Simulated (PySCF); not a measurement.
# Timings for GdH16O8: PBE, B3LYP and more

GdH16O8 has 25 atoms, and is taken here with a charge of +3 and with spin multiplicity 1. A run at the B3LYP level (225 basis functions) took 27 s in PySCF, on 4 threads of an Arm Neoverse V2, building on an earlier run. Every run below took under a minute.

Neighbour distances: Gd–O 2.45 to 2.46 Å, O–H 0.98 Å. Single points with forces, run with PySCF 2.14.0. Settings: Gd lcecp-1-SVP with ECP53, O def2-SVP, H def2-SVP (225 functions); density fitting; 7 f electrons in the core, outside the multiplicity; started from an earlier run. Each one ran with 4 threads of an Arm Neoverse V2.
- PBE: 22 s; energy −645.51972 hartree, HOMO–LUMO gap 6.80 eV
- revPBE: 22 s; energy −645.99378 hartree, HOMO–LUMO gap 6.86 eV
- B3LYP: 27 s; energy −646.19464 hartree, HOMO–LUMO gap 9.10 eV
- TPSSh: 46 s; energy −646.13903 hartree, HOMO–LUMO gap 8.27 eV

No ratio to PBE is drawn for B3LYP or TPSSh, because of a start from an earlier run.

The B3LYP run was launched with `OMP_NUM_THREADS=4 python run.py`.

Times are wall-clock times, each measured once on a host shared with other jobs, which makes it rough. Results belong to these settings; their convergence is not shown here.
